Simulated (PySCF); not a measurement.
# What OLYP and B3LYP cost for C9H13ClSi

C9H13ClSi (SMILES C[Si](C)(C)c1ccccc1Cl) has 24 atoms, and is taken here as neutral and with spin multiplicity 1. An NMR calculation at the B3LYP/6-31G* level (188 basis functions) took 37 s in PySCF, on 1 thread of an Arm Neoverse V2. Every run below took under a minute.

Neighbour distances: C–Cl 1.73 Å, Si–C 1.91 Å, C–C 1.38 to 1.39 Å, C–H 1.08 to 1.09 Å. NMR calculation with field gradients, computed with PySCF 2.14.0 (with in-house routines). Settings: 6-31G* (188 functions); density fitting. B3LYP took 37 s on 1 thread of an Arm Neoverse V2. Result: mean C shielding 107.6 ppm, mean H shielding 30.07 ppm, HOMO–LUMO gap 6.15 eV.

Another geometry was used too. Neighbour distances: C–Cl 1.73 Å, Si–C 1.91 to 1.92 Å, C–C 1.38 to 1.40 Å, C–H 1.08 to 1.10 Å. NMR calculation, run with PySCF 2.14.0 (with in-house routines). Settings: 6-31G* (188 functions); density fitting. OLYP took 56 s on 1 thread of an Arm Neoverse V2. Result: mean C shielding 109.2 ppm, mean H shielding 29.83 ppm, HOMO–LUMO gap 4.60 eV.

Times are wall-clock times, each measured once on a host shared with other jobs, which makes it rough. The results hold for the settings shown, and need not be converged.
